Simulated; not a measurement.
Timings for Bi2S3: PBE, HSE06 and more

The system is a crystal of composition Bi2S3. A run at the HSE06 level (5 atoms, 4×4×4 k mesh) took 83 s, on one NVIDIA H100 GPU and 2 threads of an AMD EPYC 7R13 (Zen 3). Every run below took under five minutes.

Cell: 5 atoms, space group R-3m, edges of 9.643 Å, angles of 24°, 26.14 Å³ per atom. Single points with forces, stress and bands on a path, run with an electronic-structure code. Settings: no spin polarisation.

Method  Basis        k mesh  Gap (eV)  Pressure (GPa)  Largest force (eV/Å)  Wall time  Hardware
PBE     PAW, 420 eV  8×8×8   0.74      2.1             0.112                 7.5 s      2 threads, AMD EPYC 7R13 (Zen 3)
r²SCAN  PAW, 500 eV  8×8×8   1.01      0.9             0.043                 14 s       2 threads, AMD EPYC 7R13 (Zen 3)
HSE06   PAW, 420 eV  4×4×4   1.28      0.0             0.263                 83 s       1 × NVIDIA H100 + 2 threads, AMD EPYC 7R13 (Zen 3)
PBE0    PAW, 420 eV  4×4×4   1.90      −0.1            0.282                 89 s       1 × NVIDIA H100 + 2 threads, AMD EPYC 7R13 (Zen 3)

No ratio to PBE is drawn for r²SCAN, HSE06 or PBE0, since the runs differ in hardware or settings.

Starting cell: 5 atoms, space group R-3m, edges of 9.432 Å, angles of 24.6°, 25.50 Å³ per atom. Relaxations of cell and atoms, computed with an electronic-structure code. Settings: a 6×6×6 k mesh; no spin polarisation. Each one ran with 2 threads of an AMD EPYC 7R13 (Zen 3).

Method        Basis        Relaxed volume (Å³/atom)  Gap (eV)  Wall time
PBE-D4        PAW, 420 eV  25.43                     0.55      9.0 s
r²SCAN+rVV10  PAW, 500 eV  26.14                     0.98      86 s

No cost ratio is given, since the runs differ in settings.

The r²SCAN+rVV10 run was launched with:
    dft run input.yaml --threads 2 --pin off --max-ram 29491MiB --backend cpu --events-out ev --progress --plain --runs-dir out

Each time is the wall time of a single run on a shared host, where other jobs can slow it. Other jobs may have used the GPU too. The times of the program are those of a development build of December 2026. Gaps are read on the k mesh, which can miss the band edges. Results belong to these settings; their convergence is not shown here.
